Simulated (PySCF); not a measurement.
# How long does PBE0 take for GeSiPH5O5?

GeSiPH5O5 has 13 atoms, and is taken here as neutral and with spin multiplicity 1. An NMR calculation at the PBE0/pcSseg-1 level (199 basis functions) needed 39 s in PySCF, on 1 thread of an Arm Neoverse V1. Every run below took under a minute.

Neighbour distances include: Ge–P 2.65 Å, Ge–O 1.73 to 2.18 Å, P–O 1.51 to 1.59 Å, Si–O 1.63 Å. NMR calculations, run with PySCF 2.14.0 (with in-house routines). Settings: density fitting. Each run used 1 thread of an Arm Neoverse V1.
- PBE0 (pcSseg-1, 199 functions; also field gradients): 39 s; mean H shielding 27.18 ppm, HOMO–LUMO gap 7.05 eV
- ωB97X-D (6-31G, 108 functions): 18 s; mean H shielding 28.78 ppm, HOMO–LUMO gap 10.57 eV

No cost ratio is given, since the runs differ in settings.

Each time is the wall time of a single run on a shared host, where other jobs can slow it. The results hold for the settings shown, and need not be converged.
